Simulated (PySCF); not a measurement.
# C5H14OSi2 at 2 levels of theory: results, times and hardware

C5H14OSi2 (SMILES CCO[SiH](C)C=C[SiH3]) has 22 atoms, and is taken here as neutral and with spin multiplicity 1. An NMR calculation at the PBE0/pcSseg-1 level (220 basis functions) finished in 79 s in PySCF, on 1 thread of an Arm Neoverse N1. Every run below took under five minutes.

Neighbour distances include: Si–O 1.67 Å, Si–C 1.87 Å, C–O 1.41 Å, C–C 1.35 to 1.51 Å. NMR calculations, run with PySCF 2.14.0 (with in-house routines). Settings: pcSseg-1 (220 functions); density fitting. Each one ran with 1 thread of an Arm Neoverse N1.

| Method | Mean C shielding (ppm) | Mean H shielding (ppm) | HOMO–LUMO gap (eV) | Wall time | Notes |
| --- | --- | --- | --- | --- | --- |
| KT2 | 109.5 | 28.07 | 4.57 | 96 s |  |
| PBE0 | 106.2 | 28.10 | 6.88 | 79 s | continuum solvent, tetrahydrofuran |

No cost ratio is given, since the runs differ in settings.

Each time is the wall time of a single run on a shared host, where other jobs can slow it. The results hold for the settings shown, and need not be converged.
